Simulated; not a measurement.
# What r²SCAN and CCSD(T) cost for CH2FLiS2

CH2FLiS2 has 7 atoms, and is taken here as neutral and with spin multiplicity 1. A run at the CCSD(T)/def2-TZVP level (162 basis functions) needed 41 s, on 2 threads of an Arm Neoverse V1. Every run below took under a minute.

Neighbour distances include: S–S 2.03 Å, C–S 1.81 Å, Li–S 2.25 to 2.75 Å, C–F 1.41 Å. Single points, run with an electronic-structure code. Each one ran with 2 threads of an Arm Neoverse V1.

| Method | Basis | Energy (hartree) | Wall time | Notes |
| --- | --- | --- | --- | --- |
| r²SCAN-D4 | def2-SVP (83 functions) | −942.62393 | 1.7 s | no search from other starts |
| HF | STO-3G (35 functions) | −930.38222 | 0.14 s |  |

No cost ratio is given, since the runs differ in settings.

Another geometry was used too. Neighbour distances include: S–S 2.13 Å, C–S 1.78 Å, Li–S 2.26 to 2.61 Å, C–F 1.48 Å. Single point, run with an electronic-structure code. Settings: def2-TZVP (162 functions). CCSD(T) (12 frozen orbitals) took 41 s on 2 threads of an Arm Neoverse V1. Result: energy −941.98826 hartree, correlation energy −0.87329 hartree.

The CCSD(T)/def2-TZVP run was launched with `dft run input.yaml --threads 2 --pin off --max-ram 4350MiB --events-out events.jsonl --progress --plain --runs-dir runs`.

Each time is the wall time of a single run on a shared host, where other jobs can slow it. The times of the program are those of a development build of December 2026. Unless noted, its times include a search for a lower state from other starts. The results hold for the settings shown, and need not be converged.
